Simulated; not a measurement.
What PBE and CCSDT(Q) cost for TaN2

TaN2 has 3 atoms, and is taken here with a charge of +1 and with spin multiplicity 1. A run at the CCSDT(Q)/def2-SVP level (60 basis functions) finished in 6.5 s, on one NVIDIA H100 GPU and 2 threads of an AMD EPYC 7R13 (Zen 3).

Neighbour distances: Ta–N 1.75 Å. Single points, computed with an electronic-structure code. Settings: def2-SVP (60 functions); core potential.

Method     Energy (hartree)  Correlation energy (hartree)  Wall time  Hardware                                            Notes
PBE        −165.89007        –                             13 s       1 thread, AMD EPYC 7R13 (Zen 3)                     unrestricted
r²SCAN     −165.92883        –                             28 s       1 thread, AMD EPYC 7R13 (Zen 3)                     unrestricted; also forces
HF         −164.72846        –                             8.5 s      1 thread, AMD EPYC 7R13 (Zen 3)                     unrestricted
B3LYP      −165.97083        –                             8.0 s      1 thread, AMD EPYC 7R13 (Zen 3)                     unrestricted
CAM-B3LYP  −165.83743        –                             12 s       1 thread, AMD EPYC 7R13 (Zen 3)                     unrestricted
PBE0       −165.80990        –                             8.0 s      1 thread, AMD EPYC 7R13 (Zen 3)                     unrestricted; also forces
B2PLYP     −165.67648        –                             16 s       1 thread, AMD EPYC 7R13 (Zen 3)                     6 frozen orbitals; unrestricted
RPA@PBE    −165.37035        −0.73667                      15 s       1 thread, AMD EPYC 7R13 (Zen 3)                     6 frozen orbitals; unrestricted
CCSDT(Q)   −165.21565        −0.52859                      6.5 s      1 × NVIDIA H100 + 2 threads, AMD EPYC 7R13 (Zen 3)  6 frozen orbitals

No ratio to PBE is drawn for the higher levels, because of different hardware or settings or searches for a lower state. ⟨S²⟩ of the unrestricted determinant reaches 1.35, against 0.00 for a pure spin state. The T1 diagnostic reaches 0.066, so coupled cluster is less dependable here than usual.

The CCSDT(Q) run was launched with:
    dft run in.yaml --threads 2 --pin off --events-out ev --progress --plain --max-ram 24576MiB --backend cuda --devices 0, --max-vram 18GiB

Times are wall-clock times, each measured once on a shared host, where other jobs can slow it. Other jobs may have used the GPU too. The times of the program are those of a development build of December 2026. Unless noted, its times include a search for a lower state from other starts. The results hold for the settings shown, and need not be converged.
